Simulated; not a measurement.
# What PBE and PBE0 cost for C5H2O5PW

C5H2O5PW has 14 atoms, and is taken here as neutral and with spin multiplicity 2. A run at the PBE0-D4/def2-SVP level (200 basis functions) needed 17 s, on 4 threads of an Arm Neoverse V1. Every run below took under a minute.

Neighbour distances: W–P 2.70 Å, W–C 2.00 to 2.06 Å, C–O 1.17 to 1.18 Å, P–H 1.45 Å. Single points, computed with an electronic-structure code. Settings: def2-SVP (200 functions); unrestricted; no search from other starts; core potential. Each one ran with 4 threads of an Arm Neoverse V1.

| Method | Energy (hartree) | Wall time | Notes |
| --- | --- | --- | --- |
| PBE-D4 | −975.17570 | 9.0 s | started from an earlier run |
| r²SCAN-D4 | −975.58242 | 22 s | started from an earlier run |
| PBE0-D4 | −975.09263 | 17 s |  |

No ratio to PBE-D4 is drawn for r²SCAN-D4 or PBE0-D4, because of different settings or a start from an earlier run.

The PBE0-D4 run was launched with `dft run in.yaml --threads 4 --pin off --events-out ev --progress --plain --max-ram 6963MiB`.

Each time is the wall time of a single run on a host shared with other jobs, which makes it rough. The program was a development build of December 2026, and later builds may differ in speed. Results belong to these settings; their convergence is not shown here.
